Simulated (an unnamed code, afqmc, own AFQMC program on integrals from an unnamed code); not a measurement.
# How long does CCSD(T) take for GeSiH?

GeSiH has 3 atoms, and is taken here with a charge of −1 and with spin multiplicity 1. A run at the CCSD(T)/def2-QZVPPD level (204 basis functions) finished in 4.8 s in the unnamed code, on one NVIDIA H100 GPU and 1 thread of an AMD EPYC 7R13 (Zen 3).

Neighbour distances: Ge–Si 2.30 Å, Ge–H 1.82 Å, Si–H 1.67 Å. Single points, computed with the unnamed code.

| Method | Basis | Energy (hartree) | Correlation energy (hartree) | Wall time | Hardware | Notes |
| --- | --- | --- | --- | --- | --- | --- |
| PBE | def2-TZVPD (106 functions) | −2366.63549 | – | 2.3 s | 1 thread, AMD EPYC 7R13 (Zen 3) | unrestricted |
| r²SCAN | def2-TZVPD (106 functions) | −2367.05398 | – | 6.5 s | 1 thread, AMD EPYC 7R13 (Zen 3) | unrestricted |
| HF | aug-cc-pVDZ (72 functions) | −2364.81561 | – | 2.8 s | 1 × NVIDIA H100 + 1 thread, AMD EPYC 7R13 (Zen 3) | unrestricted |
| B3LYP | def2-TZVPD (106 functions) | −2367.15926 | – | 3.8 s | 1 thread, AMD EPYC 7R13 (Zen 3) | unrestricted |
| PBE0 | def2-TZVPD (106 functions) | −2366.70653 | – | 4.2 s | 1 thread, AMD EPYC 7R13 (Zen 3) | unrestricted |
| ωB97M-V | def2-TZVPD (106 functions) | −2366.95164 | – | 29 s | 1 thread, AMD EPYC 7R13 (Zen 3) | unrestricted |
| B2PLYP | def2-TZVPD (106 functions) | −2366.55589 | – | 12 s | 1 thread, AMD EPYC 7R13 (Zen 3) | 19 frozen orbitals; unrestricted |
| CCSD(T) | def2-TZVPPD (119 functions) | −2365.11189 | −0.27190 | 2.6 s | 1 × NVIDIA H100 + 1 thread, AMD EPYC 7R13 (Zen 3) | 19 frozen orbitals |
| CCSD(T) | def2-QZVPPD (204 functions) | −2365.17521 | −0.28292 | 4.8 s | 1 × NVIDIA H100 + 1 thread, AMD EPYC 7R13 (Zen 3) | 19 frozen orbitals |
| CCSDT(Q) | aug-cc-pVDZ (72 functions) | −2365.05058 | −0.24001 | 2.8 s | 1 × NVIDIA H100 + 1 thread, AMD EPYC 7R13 (Zen 3) | 19 frozen orbitals |

No ratio to PBE/def2-TZVPD is drawn for the higher levels, because of different hardware or settings or searches for a lower state. The highest filled level lies above zero in at least one run, where the extra charge is then held only by the finite basis. ⟨S²⟩ of the unrestricted determinant reaches 0.54, against 0.00 for a pure spin state.

The geometry is the same as above. Single point, run with afqmc (an in-house AFQMC program). Settings: aug-cc-pVDZ (72 functions); unrestricted; 10 correlated electrons; integrals made beforehand. AFQMC/CISD (phaseless, with the CISD trial state; statistical error 0.25 millihartree) result: energy −2365.04949 hartree.

The CCSD(T)/def2-QZVPPD run was launched with `dft run in.yaml --threads 1 --pin off --events-out ev --progress --plain --max-ram 16896MiB --backend cuda --devices 0, --max-vram 18GiB`.

Each time is the wall time of a single run on a shared host, where other jobs can slow it. Other jobs may have used the GPU too. The unnamed code was a development build of December 2026, and later builds may differ in speed. Unless noted, its times include a search for a lower state from other starts. The results hold for the settings shown, and need not be converged.
